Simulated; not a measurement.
Timings for SnSiH7OCl: PBE and PBE0

SnSiH7OCl has 11 atoms, and is taken here as neutral and with spin multiplicity 1. A geometry optimisation at the PBE0/def2-SVP level (111 basis functions) needed 40 s, on 2 threads of an Arm Neoverse V1.

Neighbour distances at the start include: Sn–Cl 2.38 Å, Sn–Si 2.52 Å, Sn–H 1.71 Å, Si–H 1.49 to 1.50 Å. No bond of normal length joins SnSiH5Cl and H2O, which come within 2.05 Å. Geometry optimisation, computed with an electronic-structure code. Settings: def2-SVP (111 functions); core potential. PBE0 took 40 s on 2 threads of an Arm Neoverse V1. Result: energy −1042.79906 hartree, dipole 5.89 D.

Neighbour distances at the start include: Sn–Cl 2.40 Å, Sn–Si 2.52 Å, Sn–H 1.72 to 1.73 Å, Si–H 1.50 to 1.51 Å. No bond of normal length joins SnSiH5Cl and H2O, which come within 2.07 Å. Geometry optimisation, run with an electronic-structure code. Settings: def2-SVP (111 functions); core potential. PBE-D4 took 12 s on 4 threads of an Arm Neoverse V2. Result: energy −1042.71955 hartree, dipole 5.43 D.

The PBE0 run was launched with:
    dft run input.yaml --threads 2 --pin off --max-ram 3072MiB --backend cpu --events-out ev --progress --plain --runs-dir out

Each time is the wall time of a single run on a shared host, where other jobs can slow it. The times of the program are those of a development build of December 2026. Unless noted, its times include a search for a lower state from other starts. Results belong to these settings; their convergence is not shown here.
